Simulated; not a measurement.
# Timings for CH3BCl: HF and r²SCAN

CH3BCl has 6 atoms, and is taken here with a charge of +1 and with spin multiplicity 1. A run at the r²SCAN-D4/def2-SVP level (61 basis functions) finished in 2.4 s, on 1 thread of an Arm Neoverse V2.

Neighbour distances: B–C 1.34 Å, Cl–H 1.29 Å, C–H 1.09 to 1.14 Å. No bond of normal length joins CH2B and HCl, which come within 1.95 Å. Single points, computed with an electronic-structure code. Hardware for each run: 1 thread of an Arm Neoverse V2.
- r²SCAN-D4 (def2-SVP, 61 functions; no search from other starts): 2.4 s; energy −524.13465 hartree
- HF (STO-3G, 22 functions): 0.60 s; energy −517.54510 hartree

No cost ratio is given, since the runs differ in settings.

The r²SCAN-D4/def2-SVP run was launched with `dft run input.yaml --threads 1 --pin off --max-ram 2610MiB --events-out events.jsonl --progress --plain --runs-dir runs`.

Times are wall-clock times, each measured once on a shared host, where other jobs can slow it. The program was a development build of December 2026, and later builds may differ in speed. Unless noted, its times include a search for a lower state from other starts. Results belong to these settings; their convergence is not shown here.
